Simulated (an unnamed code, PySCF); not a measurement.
# The cost of calculations on C4H7N3O

C4H7N3O (SMILES COc1ncnn1C) has 15 atoms, and is taken here as neutral and with spin multiplicity 1. A run at the CCSD(T)/def2-SVP level (147 basis functions) took 46 s in the unnamed code, on 4 threads of an Arm Neoverse V1.

Neighbour distances: C–O 1.33 to 1.43 Å, N–N 1.36 Å, C–N 1.32 to 1.44 Å, C–H 1.09 to 1.10 Å. Single points, run with the unnamed code. Each run used 4 threads of an Arm Neoverse V1.

| Method | Basis | Energy (hartree) | Correlation energy (hartree) | Wall time | Notes |
| --- | --- | --- | --- | --- | --- |
| MP2 | def2-TZVPP (346 functions) | −395.37052 | −1.48706 | 9.9 s | 8 frozen orbitals |
| CCSD(T) | def2-SVP (147 functions) | −394.73005 | −1.29665 | 46 s | 8 frozen orbitals |

No cost ratio is given, since the runs differ in settings.

Another geometry was used too. Neighbour distances: C–O 1.33 to 1.42 Å, N–N 1.35 Å, C–N 1.31 to 1.43 Å, C–H 1.07 to 1.09 Å. NMR calculation, computed with PySCF 2.14.0 (with in-house routines). Settings: pcSseg-1 (171 functions); density fitting; continuum solvent, tetrahydrofuran; CAM-B3LYP. Result: mean C shielding 79.9 ppm, mean H shielding 27.17 ppm, HOMO–LUMO gap 10.00 eV.

Neighbour distances: C–O 1.33 to 1.42 Å, N–N 1.35 Å, C–N 1.31 to 1.43 Å, C–H 1.07 to 1.09 Å. Single point, computed with the unnamed code. Settings: def2-SVP (147 functions); no search from other starts. r²SCAN-D4 took 1.8 s on 4 threads of an Arm Neoverse V1. Result: energy −395.58804 hartree.

The CCSD(T)/def2-SVP run was launched with `dft run input.yaml --threads 4 --pin off --max-ram 7830MiB --events-out events.jsonl --progress --plain --runs-dir runs`.

Times are wall-clock times, each measured once on a shared host, where other jobs can slow it. The unnamed code was a development build of December 2026, and later builds may differ in speed. Unless noted, its times include a search for a lower state from other starts. The results hold for the settings shown, and need not be converged.
